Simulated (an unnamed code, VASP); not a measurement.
# PbGeTe2 at 4 levels of theory: results, times and hardware

The system is a crystal of composition PbGeTe2. A run at the G₀W₀@PBE level (4 atoms, 4×4×4 k mesh) finished in 96 min in VASP, with 1 MPI rank on an Intel Xeon.

Cell: 4 atoms, space group R-3m, edges of 7.723 Å, angles of 33.1°, 30.64 Å³ per atom. Single points, run with VASP 6.6.1. Settings: no spin polarisation.

| Method | Basis | k mesh | Gap (eV) | Pressure (GPa) | Largest force (eV/Å) | Wall time | Hardware | Notes |
| --- | --- | --- | --- | --- | --- | --- | --- | --- |
| PBE | PAW (Ge_d, Pb_d, Te), 500 eV | 4×4×4 | 0.63 | 0.7 | 0.047 | 89 s | 1 MPI rank, Intel Xeon | also forces, stress and fields on a grid |
| r²SCAN | PAW (Ge_d, Pb_d, Te), 550 eV | 6×6×6 | 0.80 | 0.0 | 0.006 | 12 min | 1 MPI rank, Intel Xeon | also forces, stress and fields on a grid |
| HSE06 | PAW (Ge_d, Pb_d, Te), 410 eV | 4×4×4 | 0.93 | −0.6 | 0.038 | 68 min | 4 MPI ranks, Intel Xeon Platinum 8375C (Ice Lake) | also forces and stress |
| G₀W₀@PBE | PAW (Ge_d_GW, Pb_d_GW, Te_GW), 500 eV | 4×4×4 | 0.74 | – | – | 96 min | 1 MPI rank, Intel Xeon | 220 bands; screening to 80 eV; PRECFOCK = Fast |

No ratio to PBE is drawn for r²SCAN, HSE06 or G₀W₀@PBE, since the runs differ in hardware or settings. The 0.74 eV of G₀W₀@PBE is a quasiparticle gap; its starting point has 0.62 eV. The times of r²SCAN and HSE06 include a first step with PBE, which took 3.0 min and 40 s. Of the 96 min for G₀W₀@PBE, the GW step itself took 81 min.

The cell is the same as above. Single points, run with the unnamed code. Settings: no spin polarisation.

| Method | Basis | k mesh | Gap (eV) | Pressure (GPa) | Largest force (eV/Å) | Hardware | Notes |
| --- | --- | --- | --- | --- | --- | --- | --- |
| PBE | PAW, 420 eV | 8×8×8 | 0.63 | 0.7 | 0.036 | 2 threads, Arm Neoverse V1 | also forces, stress and bands on a path |
| r²SCAN | PAW, 500 eV | 6×6×6 | 0.80 | 0.0 | 0.002 | 2 threads, Arm Neoverse V1 | also forces and stress |
| HSE06 | PAW, 420 eV | 4×4×4 | 0.97 | −0.4 | 0.040 | 4 threads, Arm Neoverse V2 | also forces, stress and bands on a path |
| G₀W₀@PBE | PAW, 420 eV | 4×4×4 | 0.78 | – | – | 2 threads, Arm Neoverse V1 | 365 empty bands; screening to 120 eV; contour deformation |

No ratio to PBE is drawn for r²SCAN, HSE06 or G₀W₀@PBE, since the runs differ in hardware or settings. The 0.78 eV of G₀W₀@PBE is a quasiparticle gap; its starting point has 0.62 eV.

Starting cell: 4 atoms, space group R-3m, edges of 7.761 Å, angles of 33.2°, 31.13 Å³ per atom. Relaxation of cell and atoms, computed with VASP 6.6.1. Settings: plane waves to 550 eV with PAW (Ge_d, Pb_d, Te); a 6×6×6 k mesh; no spin polarisation. r²SCAN took 41 min with 1 MPI rank on an Intel Xeon (Emerald Rapids). Result: relaxed volume 30.63 Å³/atom, gap 0.80 eV.

The time of r²SCAN includes a first relaxation with PBE, which took 2.8 min.

Each step of the G₀W₀@PBE (VASP) run was launched with `mpirun -np 1 vasp_std > vasp.out`.

Each time is the wall time of a single run on a shared host, where other jobs can slow it. The unnamed code was a development build of December 2026. Gaps are read on the k mesh, which can miss the band edges. The results hold for the settings shown, and need not be converged.
